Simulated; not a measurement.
# C2H9NOSi at 11 levels of theory: results, times and hardware

C2H9NOSi (SMILES CN([SiH3])CO) has 14 atoms, and is taken here as neutral and with spin multiplicity 1. A run at the CCSD(T)/def2-TZVPP level (292 basis functions) finished in 2.5 min, on 4 threads of an Intel Xeon 6975P-C (Granite Rapids). Every run below took under five minutes.

Neighbour distances include: Si–N 1.72 Å, C–O 1.41 Å, C–N 1.43 to 1.45 Å, Si–H 1.49 Å. Single points, computed with an electronic-structure code. Each one ran with 4 threads of an Intel Xeon 6975P-C (Granite Rapids).

| Method | Basis | Energy (hartree) | Correlation energy (hartree) | HOMO–LUMO gap (eV) | Dipole (D) | Wall time | Notes |
| --- | --- | --- | --- | --- | --- | --- | --- |
| LDA | def2-TZVPP (292 functions) | −498.26829 | – | 4.95 | – | 0.95 s |  |
| revPBE-D4 | def2-TZVPP (292 functions) | −501.09209 | – | 5.18 | – | 1.4 s |  |
| B97M-V | def2-TZVPP (292 functions) | −501.08401 | – | 5.67 | – | 5.0 s |  |
| r²SCAN-D4 | def2-TZVPP (292 functions) | −501.04664 | – | 5.81 | 0.72 | 2.9 s | also forces |
| CAM-B3LYP-D4 | def2-TZVPP (292 functions) | −501.11391 | – | 9.55 | – | 2.5 s |  |
| HSE06-D4 | def2-TZVPP (292 functions) | −500.81429 | – | 6.49 | – | 2.2 s |  |
| PBE0-D4 | def2-TZVPP (292 functions) | −500.83303 | – | 7.26 | – | 1.9 s |  |
| B2PLYP | def2-TZVPP (292 functions) | −500.89996 | – | – | – | 3.9 s | 9 frozen orbitals |
| MP2 | def2-QZVPP (568 functions) | −500.33561 | −0.99704 | – | – | 19 s | 9 frozen orbitals |
| RPA@PBE | def2-TZVPP (292 functions) | −500.80882 | −1.55123 | – | – | 3.7 s | 9 frozen orbitals |
| CCSD(T) | def2-TZVPP (292 functions) | −500.33645 | −1.01735 | – | – | 2.5 min | 9 frozen orbitals |

With matching settings and hardware, B2PLYP/def2-TZVPP took about 2.9 times as long as revPBE-D4/def2-TZVPP, RPA@PBE/def2-TZVPP about 2.7 times and CCSD(T)/def2-TZVPP about 110 times. No ratio to revPBE-D4/def2-TZVPP is drawn for r²SCAN-D4/def2-TZVPP or MP2/def2-QZVPP, since the runs differ in settings.

The CCSD(T)/def2-TZVPP run was launched with `dft run in.yaml --threads 4 --pin off --events-out ev --progress --plain --max-ram 10444MiB`.

Times are wall-clock times, each measured once on a host shared with other jobs, which makes it rough. The times of the program are those of a development build of December 2026. Unless noted, its times include a search for a lower state from other starts. The results hold for the settings shown, and need not be converged.
